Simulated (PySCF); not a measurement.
# Timings for C2H3Be: OPBE, M06 and more

C2H3Be has 6 atoms, and is taken here with a charge of +1 and with spin multiplicity 1. A run at the M06/ma-def2-TZVP level (111 basis functions) took 3.6 s in PySCF, on 1 thread of an Arm Neoverse V1. Every run below took under ten seconds.

Neighbour distances: C–C 1.35 Å, Be–C 1.56 to 1.75 Å, C–H 1.09 to 1.17 Å, Be–H 1.56 Å. Single points, run with PySCF 2.14.0 (with in-house routines). Settings: density fitting. Each run used 1 thread of an Arm Neoverse V1.

| Method | Basis | Energy (hartree) | HOMO–LUMO gap (eV) | Wall time |
| --- | --- | --- | --- | --- |
| OPBE | ma-def2-TZVP (111 functions) | −92.37147 | 3.52 | 3.0 s |
| M06 | ma-def2-TZVP (111 functions) | −92.34838 | 5.38 | 3.6 s |
| PBE0-D3(BJ) | 6-31G (33 functions) | −92.22467 | 5.41 | 0.46 s |

No ratio to OPBE/ma-def2-TZVP is drawn for M06/ma-def2-TZVP or PBE0-D3(BJ)/6-31G, since the runs differ in settings.

Each time is the wall time of a single run on a shared host, where other jobs can slow it. The results hold for the settings shown, and need not be converged.
